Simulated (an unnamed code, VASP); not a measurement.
# Rb3IrF6: PBEsol and r²SCAN

The system is a crystal of composition Rb3IrF6. A relaxation of cell and atoms at the r²SCAN+rVV10 level (10 atoms, 6×6×6 k mesh) needed 47 s in the unnamed code, on 4 threads of an Arm Neoverse V1.

Starting cell: 10 atoms, space group Fm-3m, edges of 6.468 Å, angles of 120°, 120° and 90°, 19.14 Å³ per atom. Relaxation of cell and atoms, run with the unnamed code. Settings: plane waves to 500 eV with PAW; a 6×6×6 k mesh; no spin polarisation. r²SCAN+rVV10 took 47 s on 4 threads of an Arm Neoverse V1. Result: relaxed volume 18.93 Å³/atom, gap 3.05 eV.

The cell is the same as at the start above. Single point with forces, stress and fields on a grid, run with VASP 6.6.1. Settings: plane waves to 600 eV with PAW (F, Ir, Rb_sv); a 4×4×4 k mesh; no spin polarisation; PBEsol. Result: gap 2.30 eV, pressure 0.3 GPa, largest force 0.127 eV/Å.

The r²SCAN+rVV10 run was launched with `dft run input.yaml --threads 4 --pin off --max-ram 4608MiB --backend cpu --events-out ev --progress --plain --runs-dir out`.

Each time is the wall time of a single run on a shared host, where other jobs can slow it. The times of the unnamed code are those of a development build of December 2026. Gaps are read on the k mesh, which can miss the band edges. Results belong to these settings; their convergence is not shown here.
